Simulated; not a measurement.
How long does CCSD(T) take for C5H7F3O?

C5H7F3O (SMILES CC1CC(C(F)(F)F)O1) has 16 atoms, and is taken here as neutral and with spin multiplicity 1. A run at the CCSD(T)/def2-SVP level (161 basis functions) needed 3.9 min, on 2 threads of an Intel Xeon at 2.5 GHz (Skylake/Cascade Lake). Every run below took under five minutes.

Neighbour distances: C–F 1.35 to 1.36 Å, C–O 1.43 to 1.46 Å, C–C 1.51 to 1.55 Å, C–H 1.10 to 1.11 Å. Single points, run with an electronic-structure code. Hardware for each run: 2 threads of an Intel Xeon at 2.5 GHz (Skylake/Cascade Lake).

Method   Basis                       Energy (hartree)  Correlation energy (hartree)  Wall time  Notes
MP2      def2-TZVPP (377 functions)  −568.61686        −1.80719                      55 s       9 frozen orbitals
CCSD(T)  def2-SVP (161 functions)    −567.64314        −1.51156                      3.9 min    9 frozen orbitals

No ratio is drawn from the two times, since the runs differ in settings.

Another geometry was used too. Neighbour distances: C–F 1.34 to 1.35 Å, C–O 1.42 to 1.45 Å, C–C 1.51 to 1.54 Å, C–H 1.09 to 1.10 Å. Single point, computed with an electronic-structure code. Settings: def2-SVP (161 functions); no search from other starts. r²SCAN-D4 took 7.2 s on 2 threads of an Intel Xeon at 2.5 GHz (Skylake/Cascade Lake). Result: energy −568.77502 hartree, HOMO–LUMO gap 7.55 eV.

The CCSD(T)/def2-SVP run was launched with:
    dft run input.yaml --threads 2 --pin off --max-ram 5220MiB --events-out events.jsonl --progress --plain --runs-dir runs

Times are wall-clock times, each measured once on a shared host, where other jobs can slow it. The times of the program are those of a development build of December 2026. Unless noted, its times include a search for a lower state from other starts. Results belong to these settings; their convergence is not shown here.
